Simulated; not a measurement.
# CH4BeGeSi: results and run times by method

CH4BeGeSi (SMILES [BeH][CH]=[Si]=[GeH2]) has 8 atoms, and is taken here as neutral and with spin multiplicity 1. A run at the r²SCAN-D4/def2-SVP level (93 basis functions) needed 1.3 s, on 2 threads of an Arm Neoverse V2.

Neighbour distances include: Ge–Si 2.40 Å, Si–C 1.76 Å, Be–C 1.69 Å, Ge–H 1.65 to 1.66 Å. Single points, run with an electronic-structure code. Each run used 2 threads of an Arm Neoverse V2.

| Method | Basis | Energy (hartree) | Wall time | Notes |
| --- | --- | --- | --- | --- |
| r²SCAN-D4 | def2-SVP (93 functions) | −2421.17861 | 1.3 s | no search from other starts |
| HF | STO-3G (41 functions) | −2391.33462 | 0.16 s |  |

No cost ratio is given, since the runs differ in settings.

The r²SCAN-D4/def2-SVP run was launched with `dft run input.yaml --threads 2 --pin off --max-ram 4350MiB --events-out events.jsonl --progress --plain --runs-dir runs`.

Times are wall-clock times, each measured once on a host shared with other jobs, which makes it rough. The program was a development build of December 2026, and later builds may differ in speed. Unless noted, its times include a search for a lower state from other starts. The results hold for the settings shown, and need not be converged.
